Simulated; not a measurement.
The cost of calculations on CSTe

CSTe has 3 atoms, and is taken here with a charge of +1 and with spin multiplicity 2. A run at the CCSD(T)/def2-TZVPP level (123 basis functions) took 12 s, on 4 threads of an Arm Neoverse V2. Every run below took under a minute.

Neighbour distances: C–Te 1.90 Å, C–S 1.54 Å. Single points, run with an electronic-structure code. Settings: unrestricted; core potential. Hardware for each run: 4 threads of an Arm Neoverse V2.

Method     Basis                       Energy (hartree)  Correlation energy (hartree)  Wall time  Notes
PBE-D4     def2-TZVPP (123 functions)  −703.79297        –                             7.5 s
r²SCAN-D4  def2-TZVPP (123 functions)  −704.06300        –                             23 s
B3LYP-D4   def2-TZVPP (123 functions)  −704.11361        –                             11 s
PBE0-D4    def2-TZVPP (123 functions)  −703.82829        –                             9.5 s
ωB97M-V    def2-TZVPP (123 functions)  −703.94125        –                             38 s
B2PLYP     def2-TZVPP (123 functions)  −703.67428        –                             12 s       10 frozen orbitals
MP2        def2-QZVPP (209 functions)  −703.02379        −0.89894                      15 s       10 frozen orbitals
CCSD(T)    def2-TZVPP (123 functions)  −702.86801        −0.75734                      12 s       10 frozen orbitals

No ratio to PBE-D4/def2-TZVPP is drawn for the higher levels, because of different settings or searches for a lower state. ⟨S²⟩ of the unrestricted determinant reaches 1.07, against 0.75 for a pure spin state.

The CCSD(T)/def2-TZVPP run was launched with:
    dft run in.yaml --threads 4 --pin off --events-out ev --progress --plain --max-ram 10444MiB

Times are wall-clock times, each measured once on a host shared with other jobs, which makes it rough. The times of the program are those of a development build of December 2026. Unless noted, its times include a search for a lower state from other starts. The results hold for the settings shown, and need not be converged.
